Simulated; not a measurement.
# The cost of calculations on LaScN2

The system is a crystal of composition LaScN2. A run at the HSE06 level (8 atoms, 4×2×4 k mesh) finished in 2.5 min, on 4 threads of an Arm Neoverse V1. Every run below took under five minutes.

Cell: 8 atoms, space group Pmn2_1, edges of 3.755, 6.767 and 5.504 Å, angles of 90°, 17.48 Å³ per atom. Single points with forces, stress and bands on a path, run with an electronic-structure code. Settings: no spin polarisation. Hardware for each run: 4 threads of an Arm Neoverse V1.

| Method | Basis | k mesh | Gap (eV) | Pressure (GPa) | Largest force (eV/Å) | Wall time | Notes |
| --- | --- | --- | --- | --- | --- | --- | --- |
| PBE | PAW, 420 eV | 8×4×6 | 1.64 | 0.9 | 0.066 | 24 s |  |
| r²SCAN | PAW, 500 eV | 8×4×6 | 1.92 | 0.0 | 0.004 | 34 s |  |
| HSE06 | PAW, 420 eV | 4×2×4 | 2.71 | −0.9 | 0.118 | 2.5 min |  |
| PBE0 | PAW, 420 eV | 4×2×4 | 3.43 | −0.8 | 0.116 | 2.7 min | also fields on a grid |

No ratio to PBE is drawn for r²SCAN, HSE06 or PBE0, since the runs differ in settings.

Starting cell: 8 atoms, space group Pmn2_1, edges of 3.771, 6.774 and 5.527 Å, angles of 90°, 17.65 Å³ per atom. Relaxation of cell and atoms, run with an electronic-structure code. Settings: plane waves to 500 eV with PAW; a 6×4×4 k mesh; no spin polarisation. r²SCAN took 1.8 min on 4 threads of an Arm Neoverse V1. Result: relaxed volume 17.48 Å³/atom, gap 1.92 eV.

The HSE06 run was launched with `dft run input.yaml --threads 4 --pin off --max-ram 6451MiB --backend cpu --events-out ev --progress --plain --runs-dir out`.

Each time is the wall time of a single run on a host shared with other jobs, which makes it rough. The program was a development build of December 2026, and later builds may differ in speed. Gaps are read on the k mesh, which can miss the band edges. The results hold for the settings shown, and need not be converged.
